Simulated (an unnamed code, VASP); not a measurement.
# How long does r²SCAN take for Ta2SnSb4?

The system is a crystal of composition Ta2SnSb4. A relaxation of cell and atoms at the r²SCAN+rVV10 level (7 atoms, 6×6×6 k mesh) took 92 s in the unnamed code, on 4 threads of an Arm Neoverse V1.

Starting cell: 7 atoms, space group I4/mmm, edges of 7.978 Å, angles of 139.8°, 139.8° and 58.2°, 29.95 Å³ per atom. Relaxation of cell and atoms, run with the unnamed code. Settings: plane waves to 500 eV with PAW; a 6×6×6 k mesh; no spin polarisation. r²SCAN+rVV10 took 92 s on 4 threads of an Arm Neoverse V1. Result: relaxed volume 30.55 Å³/atom, no gap.

The cell is the same as at the start above. Single point with forces and stress, computed with VASP 6.6.1. Settings: plane waves to 500 eV with PAW (Sb, Sn_d, Ta_pv); a 6×6×6 k mesh; no spin polarisation; PBEsol. Result: no gap, pressure 0.1 GPa, largest force 0.058 eV/Å.

The r²SCAN+rVV10 run was launched with `dft run input.yaml --threads 4 --pin off --max-ram 4608MiB --backend cpu --events-out ev --progress --plain --runs-dir out`.

Each time is the wall time of a single run on a host shared with other jobs, which makes it rough. The times of the unnamed code are those of a development build of December 2026. Results belong to these settings; their convergence is not shown here.
